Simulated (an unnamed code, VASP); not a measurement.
# The cost of calculations on LaSn7O15

The system is a supercell of composition LaSn7O15 with a charge of +1 per cell. A run at the HSE06 level (23 atoms, 1×1×1 shifted k mesh) needed 8.6 s in the unnamed code, on 8 threads of an Intel Xeon 6975P-C (Granite Rapids), building on an earlier run.

Cell: 23 atoms, edges of 6.827, 6.827 and 6.476 Å, angles of 90°, 13.12 Å³ per atom. Single points with forces, run with the unnamed code. Settings: a 1×1×1 shifted k mesh; no spin polarisation. Each one ran with 8 threads of an Intel Xeon 6975P-C (Granite Rapids).

| Method | Basis | Gap (eV) | Largest force (eV/Å) | Wall time | Notes |
| --- | --- | --- | --- | --- | --- |
| PBE | PAW (an earlier set), 550 eV | 2.17 | 0.031 | 1.5 s |  |
| r²SCAN | PAW (an earlier set), 500 eV | 2.61 | 0.356 | 1.8 s |  |
| HSE06 | PAW (an earlier set), 420 eV | 3.73 | 0.463 | 8.6 s | started from an earlier run; also populations and analysis of states |

No ratio to PBE is drawn for r²SCAN or HSE06, since the runs differ in settings.

Cell: 23 atoms, edges of 6.827, 6.827 and 6.476 Å, angles of 90°, 13.12 Å³ per atom. Its atoms' positions may differ from those above. Single points with forces and stress, computed with VASP 6.6.1. Settings: a 1×1×1 shifted k mesh; no spin polarisation; symmetry off.

| Method | Basis | Largest force (eV/Å) | Hardware | Notes |
| --- | --- | --- | --- | --- |
| PBE | PAW (La, O, Sn_d), 520 eV | 0.062 | 1 MPI rank, Intel Xeon |  |
| r²SCAN | PAW (La, O, Sn_d), 580 eV | 0.262 | 1 MPI rank, AMD EPYC (Zen 5) | also fields on a grid |
| HSE06 | PAW (La, O, Sn_d), 520 eV | 0.432 | 1 MPI rank, AMD EPYC (Zen 5) | PRECFOCK = Fast; also fields on a grid |

The HSE06 (unnamed code) run was launched with `dft run input.yaml --threads 8 --pin off --max-ram 18841MiB --backend cpu --events-out ev --progress --plain --runs-dir out`.

Each time is the wall time of a single run on a host shared with other jobs, which makes it rough. The unnamed code was a development build of December 2026, and later builds may differ in speed. Gaps lie between the cell's highest filled and lowest empty level on the k mesh. The 1×1×1 mesh is coarse, and a denser one would cost more. The results hold for the settings shown, and need not be converged.
